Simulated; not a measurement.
# Ti22In2O48: results and run times by method

The system is a supercell of composition Ti22In2O48 with a charge of −2 per cell. A run at the HSE06 level (72 atoms, 1×1×1 shifted k mesh) finished in 9.5 min, on 8 threads of an AMD EPYC 7R13 (Zen 3). Every run below took under ten minutes.

Cell: 72 atoms, edges of 9.183, 9.183 and 8.817 Å, angles of 90°, 10.33 Å³ per atom. Single point with forces, populations and analysis of states, computed with an electronic-structure code. Settings: plane waves to 420 eV with PAW; a 1×1×1 shifted k mesh; no spin polarisation; symmetry off. HSE06 took 9.5 min on 8 threads of an AMD EPYC 7R13 (Zen 3). Result: gap 3.72 eV, largest force 0.288 eV/Å.

Starting cell: 72 atoms, edges of 9.183, 9.183 and 8.817 Å, angles of 90°, 10.33 Å³ per atom. Its atoms' positions may differ from those above. Relaxation of the atoms, computed with an electronic-structure code. Further output: populations. Settings: plane waves to 420 eV with PAW; a 1×1×1 shifted k mesh; no spin polarisation; symmetry off. PBEsol took 95 s on 8 threads of an AMD EPYC 7R13 (Zen 3). Result: gap 2.16 eV.

The HSE06 run was launched with `dft run in.yaml --threads 8 --pin off --max-ram 15200MiB --runs-dir r --events-out ev --progress --plain`.

Each time is the wall time of a single run on a host shared with other jobs, which makes it rough. The times of the program are those of a development build of December 2026. Gaps lie between the cell's highest filled and lowest empty level on the k mesh. The 1×1×1 mesh is coarse, and a denser one would cost more. The results hold for the settings shown, and need not be converged.
